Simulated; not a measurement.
# The cost of calculations on C2H3AlFLi

C2H3AlFLi has 8 atoms, and is taken here as neutral and with spin multiplicity 1. A run at the CCSD(T)/def2-TZVP level (162 basis functions) took 46 s, on 2 threads of an Intel Xeon at 2.5 GHz (Skylake/Cascade Lake). Every run below took under a minute.

Neighbour distances include: Al–F 1.80 Å, Al–C 2.03 Å, Li–Al 2.72 Å, C–C 1.23 Å. Single points, run with an electronic-structure code. Each one ran with 2 threads of an Intel Xeon at 2.5 GHz (Skylake/Cascade Lake).

| Method | Basis | Energy (hartree) | Correlation energy (hartree) | HOMO–LUMO gap (eV) | Dipole (D) | Wall time | Notes |
| --- | --- | --- | --- | --- | --- | --- | --- |
| PBE0 | def2-TZVPD (201 functions) | −427.62862 | – | 6.16 | 6.57 | 11 s | also forces |
| CCSD(T) | def2-TZVP (162 functions) | −427.18400 | −0.73356 | – | – | 46 s | 8 frozen orbitals |

No ratio is drawn from the two times, since the runs differ in settings.

Another geometry was used too. Neighbour distances include: Al–F 1.78 Å, Al–C 2.07 Å, Li–Al 2.69 Å, C–C 1.22 Å. Single point, computed with an electronic-structure code. Settings: def2-SVP (84 functions); no search from other starts. r²SCAN-D4 took 2.2 s on 2 threads of an Intel Xeon at 2.5 GHz (Skylake/Cascade Lake). Result: energy −427.53438 hartree.

The CCSD(T)/def2-TZVP run was launched with `dft run input.yaml --threads 2 --pin off --max-ram 4350MiB --events-out events.jsonl --progress --plain --runs-dir runs`.

Each time is the wall time of a single run on a shared host, where other jobs can slow it. The program was a development build of December 2026, and later builds may differ in speed. Unless noted, its times include a search for a lower state from other starts. Results belong to these settings; their convergence is not shown here.
